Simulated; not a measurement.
# Timings for BH2SeSF: HF and r²SCAN

BH2SeSF (SMILES F[BH-]1[SH+][Se]1) has 6 atoms, and is taken here as neutral and with spin multiplicity 1. A run at the r²SCAN-D4/def2-SVP level (88 basis functions) took 5.4 s, on 2 threads of an Intel Xeon at 2.5 GHz (Skylake/Cascade Lake). Every run below took under ten seconds.

Neighbour distances include: Se–S 2.20 Å, B–Se 2.03 Å, B–S 2.02 Å, B–F 1.33 Å. Single points, run with an electronic-structure code. Each run used 2 threads of an Intel Xeon at 2.5 GHz (Skylake/Cascade Lake).

| Method | Basis | Energy (hartree) | Wall time | Notes |
| --- | --- | --- | --- | --- |
| r²SCAN-D4 | def2-SVP (88 functions) | −2925.09782 | 5.4 s | no search from other starts |
| HF | STO-3G (39 functions) | −2890.36859 | 1.7 s |  |

No ratio is drawn from the two times, since the runs differ in settings.

The r²SCAN-D4/def2-SVP run was launched with `dft run input.yaml --threads 2 --pin off --max-ram 4350MiB --events-out events.jsonl --progress --plain --runs-dir runs`.

Each time is the wall time of a single run on a host shared with other jobs, which makes it rough. The program was a development build of December 2026, and later builds may differ in speed. Unless noted, its times include a search for a lower state from other starts. Results belong to these settings; their convergence is not shown here.
